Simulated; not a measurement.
# LaTi23O48: results and run times by method

The system is a supercell of composition LaTi23O48 with a charge of −1 per cell. A relaxation of the atoms at the HSE06 level (72 atoms, 1×1×1 shifted k mesh) finished in 26 s, on one NVIDIA GB200 GPU and 8 threads of an Arm Neoverse V2.

Starting cell: 72 atoms, edges of 9.183, 9.183 and 8.817 Å, angles of 90°, 10.33 Å³ per atom. Relaxation of the atoms, computed with an electronic-structure code. Further output: populations and analysis of states. Settings: plane waves to 420 eV with PAW; a 1×1×1 shifted k mesh; no spin polarisation; symmetry off. HSE06 took 26 s on one NVIDIA GB200 GPU and 8 threads of an Arm Neoverse V2. Result: gap 3.78 eV.

Starting cell: 72 atoms, edges of 9.183, 9.183 and 8.817 Å, angles of 90°, 10.33 Å³ per atom. Its atoms' positions may differ from those above. Relaxation of the atoms, computed with an electronic-structure code. Further output: populations. Settings: plane waves to 420 eV with PAW; a 1×1×1 shifted k mesh; no spin polarisation; symmetry off. PBEsol took 8.0 s on one NVIDIA GB200 GPU and 8 threads of an Arm Neoverse V2. Result: gap 2.20 eV.

The HSE06 run was launched with `dft run in.yaml --threads 8 --pin off --max-ram 118750MiB --runs-dir r --events-out ev --progress --plain --backend cuda --devices 0, --max-vram 170GiB`.

Times are wall-clock times, each measured once on a host shared with other jobs, which makes it rough. Other jobs may have used the GPU too. The program was a development build of December 2026, and later builds may differ in speed. Gaps lie between the cell's highest filled and lowest empty level on the k mesh. The 1×1×1 mesh is coarse, and a denser one would cost more. Results belong to these settings; their convergence is not shown here.
